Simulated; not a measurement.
What HF and r²SCAN cost for C3H11FSi3

C3H11FSi3 (SMILES C[SiH2]C1C[SiH](F)[SiH2]1) has 18 atoms, and is taken here as neutral and with spin multiplicity 1. A run at the r²SCAN-D4/def2-SVP level (165 basis functions) finished in 2.7 s, on 4 threads of an Arm Neoverse V1. Every run below took under ten seconds.

Neighbour distances include: Si–Si 2.31 Å, Si–F 1.63 Å, Si–C 1.89 to 1.94 Å, C–C 1.56 Å. Single points, computed with an electronic-structure code. Each one ran with 4 threads of an Arm Neoverse V1.

Method     Basis                     Energy (hartree)  Wall time  Notes
r²SCAN-D4  def2-SVP (165 functions)  −1088.67061       2.7 s      no search from other starts
HF         STO-3G (58 functions)     −1073.52858       0.26 s

No ratio is drawn from the two times, since the runs differ in settings.

The r²SCAN-D4/def2-SVP run was launched with:
    dft run input.yaml --threads 4 --pin off --max-ram 7830MiB --events-out events.jsonl --progress --plain --runs-dir runs

Times are wall-clock times, each measured once on a host shared with other jobs, which makes it rough. The times of the program are those of a development build of December 2026. Unless noted, its times include a search for a lower state from other starts. Results belong to these settings; their convergence is not shown here.
